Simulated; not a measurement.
# BSiH6O2F: results and run times by method

BSiH6O2F has 11 atoms, and is taken here as neutral and with spin multiplicity 1. A geometry optimisation at the B3LYP/def2-SVP level (104 basis functions) took 48 s, on 2 threads of an Arm Neoverse V1. Every run below took under a minute.

Neighbour distances at the start: B–F 1.37 Å, B–O 1.35 to 1.36 Å, Si–H 1.45 to 1.50 Å, O–H 0.97 Å. No bond of normal length joins BH2O2F and SiH4, which come within 2.19 Å. Geometry optimisation, computed with an electronic-structure code. Settings: def2-SVP (104 functions). B3LYP took 48 s on 2 threads of an Arm Neoverse V1. Result: energy −568.12305 hartree, dipole 2.11 D.

Neighbour distances at the start: B–F 1.34 Å, B–O 1.34 to 1.35 Å, Si–H 1.47 to 1.49 Å, O–H 0.95 Å. No bond of normal length joins BH2O2F and SiH4, which come within 2.13 Å. Geometry optimisation, run with an electronic-structure code. Settings: cc-pVDZ (104 functions). HF took 42 s on 2 threads of an Intel Xeon 6975P-C (Granite Rapids). Result: energy −566.45569 hartree, dipole 1.71 D.

The B3LYP/def2-SVP run was launched with `dft run input.yaml --threads 2 --pin off --max-ram 3072MiB --backend cpu --events-out ev --progress --plain --runs-dir out`.

Times are wall-clock times, each measured once on a shared host, where other jobs can slow it. The times of the program are those of a development build of December 2026. Unless noted, its times include a search for a lower state from other starts. The results hold for the settings shown, and need not be converged.
